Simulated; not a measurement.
# How long does CCSD(T) take for In2Te3?

In2Te3 has 5 atoms, and is taken here as neutral and with spin multiplicity 1. A run at the CCSD(T)/def2-SVP level (130 basis functions) took 50 s, on 4 threads of an Arm Neoverse V2, building on an earlier run.

Neighbour distances: Te–Te 2.78 Å, In–Te 3.11 to 3.22 Å. Single points, run with an electronic-structure code. Settings: no search from other starts; core potential; started from an earlier run. Hardware for each run: 4 threads of an Arm Neoverse V2.

| Method | Basis | Energy (hartree) | Correlation energy (hartree) | HOMO–LUMO gap (eV) | Dipole (D) | Wall time | Notes |
| --- | --- | --- | --- | --- | --- | --- | --- |
| PBE-D4 | def2-TZVP (250 functions) | −1184.57494 | – | 1.50 | 1.26 | 6.5 s | also forces |
| r²SCAN-D4 | def2-TZVP (250 functions) | −1185.01863 | – | 1.75 | – | 11 s |  |
| LC-ωPBE | def2-TZVP (250 functions) | −1184.66459 | – | 7.02 | – | 8.0 s |  |
| PBE0-D4 | def2-TZVP (250 functions) | −1184.61034 | – | 2.99 | – | 12 s |  |
| PBE-QIDH | def2-TZVP (250 functions) | −1183.68944 | – | – | – | 18 s | 20 frozen orbitals |
| CCSD(T) | def2-SVP (130 functions) | −1180.13536 | −0.55285 | – | – | 50 s | 20 frozen orbitals |

No ratio to PBE-D4/def2-TZVP is drawn for the higher levels, since the runs differ in settings.

The CCSD(T)/def2-SVP run was launched with `dft run in.yaml --threads 4 --pin off --events-out ev --progress --plain --max-ram 4787MiB`.

Each time is the wall time of a single run on a host shared with other jobs, which makes it rough. The program was a development build of December 2026, and later builds may differ in speed. The results hold for the settings shown, and need not be converged.
